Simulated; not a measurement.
# What LDA and CCSD(T) cost for C2H8AlNO2

C2H8AlNO2 (SMILES C[O][Al]([NH2])[O]C) has 14 atoms, and is taken here as neutral and with spin multiplicity 1. A run at the CCSD(T)/def2-TZVPP level (309 basis functions) took 23 min, on 4 threads of an Arm Neoverse V2.

Neighbour distances include: Al–O 1.68 Å, Al–N 1.76 Å, C–O 1.39 Å, N–H 1.01 Å. Single points, computed with an electronic-structure code. Each one ran with 4 threads of an Arm Neoverse V2.

| Method | Basis | Energy (hartree) | Correlation energy (hartree) | HOMO–LUMO gap (eV) | Dipole (D) | Wall time | Notes |
| --- | --- | --- | --- | --- | --- | --- | --- |
| LDA | def2-TZVPP (309 functions) | −525.57335 | – | 4.83 | – | 1.9 s |  |
| BLYP-D4 | def2-TZVPP (309 functions) | −528.85152 | – | 4.80 | – | 3.3 s |  |
| B97M-V | def2-TZVPP (309 functions) | −528.79959 | – | 5.38 | – | 14 s |  |
| r²SCAN-D4 | def2-TZVPP (309 functions) | −528.73598 | – | 5.67 | 0.55 | 7.5 s | also forces |
| HSE06-D4 | def2-TZVPP (309 functions) | −528.45962 | – | 6.41 | – | 5.5 s |  |
| PBE0-D4 | def2-TZVPP (309 functions) | −528.48080 | – | 7.19 | – | 4.6 s |  |
| ωB97X-V | def2-TZVPP (309 functions) | −528.78252 | – | 11.57 | – | 12 s |  |
| B2PLYP | def2-TZVPP (309 functions) | −528.58759 | – | – | – | 9.5 s | 10 frozen orbitals |
| MP2 | def2-QZVPP (595 functions) | −527.96854 | −1.19257 | – | – | 43 s | 10 frozen orbitals |
| RPA@PBE | def2-TZVPP (309 functions) | −528.46722 | −1.77978 | – | – | 11 s | 10 frozen orbitals |
| CCSD(T) | def2-TZVPP (309 functions) | −527.94453 | −1.19067 | – | – | 23 min | 10 frozen orbitals |

With matching settings and hardware, B2PLYP/def2-TZVPP took about 4.9 times as long as LDA/def2-TZVPP, RPA@PBE/def2-TZVPP about 5.4 times and CCSD(T)/def2-TZVPP about 720 times. No ratio to LDA/def2-TZVPP is drawn for r²SCAN-D4/def2-TZVPP or MP2/def2-QZVPP, since the runs differ in settings.

The CCSD(T)/def2-TZVPP run was launched with `dft run in.yaml --threads 4 --pin off --events-out ev --progress --plain --max-ram 11315MiB`.

Times are wall-clock times, each measured once on a shared host, where other jobs can slow it. The times of the program are those of a development build of December 2026. Unless noted, its times include a search for a lower state from other starts. The results hold for the settings shown, and need not be converged.
